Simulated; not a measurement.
# How long does HSE06 take for Ga2SbAs?

The system is a crystal of composition Ga2SbAs. A run at the HSE06 level (8 atoms, 4×2×2 k mesh) took 58 s, on 4 threads of an AMD EPYC 9R45 (Zen 5). Every run below took under a minute.

Cell: 8 atoms, space group Pmc2_1, edges of 4.163, 7.199 and 6.856 Å, angles of 90°, 25.68 Å³ per atom. Single points with forces, stress and bands on a path, computed with an electronic-structure code. Settings: no spin polarisation. Each one ran with 4 threads of an AMD EPYC 9R45 (Zen 5).
- PBE (plane waves to 420 eV with PAW; 6×4×4 mesh): 9.4 s; no gap, pressure 2.3 GPa, largest force 0.033 eV/Å
- r²SCAN (plane waves to 500 eV with PAW; 6×4×4 mesh): 8.6 s; gap 0.30 eV, pressure 0.0 GPa, largest force 0.003 eV/Å
- HSE06 (plane waves to 420 eV with PAW; 4×2×2 mesh; also fields on a grid): 58 s; gap 0.67 eV, pressure 0.2 GPa, largest force 0.063 eV/Å

No ratio to PBE is drawn for r²SCAN or HSE06, since the runs differ in settings.

Starting cell: 8 atoms, space group Pmc2_1, edges of 4.222, 7.297 and 6.947 Å, angles of 90°, 26.75 Å³ per atom. Relaxation of cell and atoms, computed with an electronic-structure code. Settings: plane waves to 500 eV with PAW; a 6×4×4 k mesh; no spin polarisation. r²SCAN took 29 s on 4 threads of an AMD EPYC 9R45 (Zen 5). Result: relaxed volume 25.68 Å³/atom, gap 0.30 eV.

The HSE06 run was launched with `dft run input.yaml --threads 4 --pin off --max-ram 6451MiB --backend cpu --events-out ev --progress --plain --runs-dir out`.

Times are wall-clock times, each measured once on a shared host, where other jobs can slow it. The times of the program are those of a development build of December 2026. Gaps are read on the k mesh, which can miss the band edges. Results belong to these settings; their convergence is not shown here.
